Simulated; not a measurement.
# The cost of calculations on C9H11InO2

C9H11InO2 has 23 atoms, and is taken here with a charge of +1 and with spin multiplicity 2. A run at the PBE0-D4/def2-TZVP level (457 basis functions) needed 38 s, on 4 threads of an Arm Neoverse V2. Every run below took under a minute.

Neighbour distances include: In–O 2.20 Å, In–C 2.15 Å, C–O 1.28 Å, C–C 1.39 to 1.49 Å. Single points, run with an electronic-structure code. Settings: def2-TZVP (457 functions); unrestricted; no search from other starts; core potential. Hardware for each run: 4 threads of an Arm Neoverse V2.
- PBE-D4 (started from an earlier run): 19 s; energy −689.52138 hartree
- BHLYP-D4 (started from an earlier run): 42 s; energy −689.74807 hartree
- PBE0-D4: 38 s; energy −689.53465 hartree

No ratio to PBE-D4 is drawn for BHLYP-D4 or PBE0-D4, because of different settings or a start from an earlier run.

The PBE0-D4 run was launched with `dft run in.yaml --threads 4 --pin off --events-out ev --progress --plain --max-ram 6963MiB`.

Times are wall-clock times, each measured once on a shared host, where other jobs can slow it. The times of the program are those of a development build of December 2026. The results hold for the settings shown, and need not be converged.
